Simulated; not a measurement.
# NaSiH3Se at 6 levels of theory: results, times and hardware

NaSiH3Se has 6 atoms, and is taken here as neutral and with spin multiplicity 1. A run at the CCSD(T)/def2-TZVPP level (164 basis functions) finished in 55 s, on 2 threads of an Arm Neoverse V1. Every run below took under a minute.

Neighbour distances include: Si–Se 2.46 Å, Na–Se 2.89 Å, Na–Si 2.71 Å, Se–H 1.47 Å. Single points, run with an electronic-structure code. Settings: def2-TZVPP (164 functions). Each one ran with 2 threads of an Arm Neoverse V1.

| Method | Energy (hartree) | Correlation energy (hartree) | HOMO–LUMO gap (eV) | Wall time | Notes |
| --- | --- | --- | --- | --- | --- |
| PBE-D4 | −2854.54490 | – | – | 2.3 s |  |
| r²SCAN-D4 | −2855.10302 | – | – | 4.9 s |  |
| B3LYP-D4 | −2855.25184 | – | – | 3.0 s |  |
| PBE0-D4 | −2854.66588 | – | 3.51 | 3.3 s |  |
| ωB97M-V | −2854.99019 | – | – | 13 s |  |
| CCSD(T) | −2853.03478 | −0.63216 | – | 55 s | 15 frozen orbitals |

At the same numerical settings on the same kind of machine, r²SCAN-D4 took about 2.1 times as long as PBE-D4, ωB97M-V about 5.7 times and CCSD(T) about 24 times.

The CCSD(T) run was launched with `dft run in.yaml --threads 2 --pin off --events-out ev --progress --plain --max-ram 4352MiB`.

Times are wall-clock times, each measured once on a host shared with other jobs, which makes it rough. The times of the program are those of a development build of December 2026. Unless noted, its times include a search for a lower state from other starts. Results belong to these settings; their convergence is not shown here.
